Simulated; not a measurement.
# How long does r²SCAN take for BSnSiH6?

BSnSiH6 has 9 atoms, and is taken here as neutral and with spin multiplicity 2. A run at the r²SCAN-D4/def2-SVP level (88 basis functions) took 3.6 s, on 2 threads of an Arm Neoverse V2. Every run below took under ten seconds.

Neighbour distances: Sn–Si 2.59 Å, Sn–H 1.83 Å, Si–H 1.50 to 1.69 Å, B–H 1.17 to 1.32 Å. Single points, computed with an electronic-structure code. Settings: unrestricted. Each one ran with 2 threads of an Arm Neoverse V2.
- r²SCAN-D4 (def2-SVP, 88 functions; no search from other starts; core potential): 3.6 s; energy −532.06453 hartree
- HF (STO-3G, 47 functions): 1.2 s; energy −6276.62552 hartree

No ratio is drawn from the two times, since the runs differ in settings.

The r²SCAN-D4/def2-SVP run was launched with `dft run input.yaml --threads 2 --pin off --max-ram 4350MiB --events-out events.jsonl --progress --plain --runs-dir runs`.

Times are wall-clock times, each measured once on a host shared with other jobs, which makes it rough. The times of the program are those of a development build of December 2026. Unless noted, its times include a search for a lower state from other starts. The results hold for the settings shown, and need not be converged.
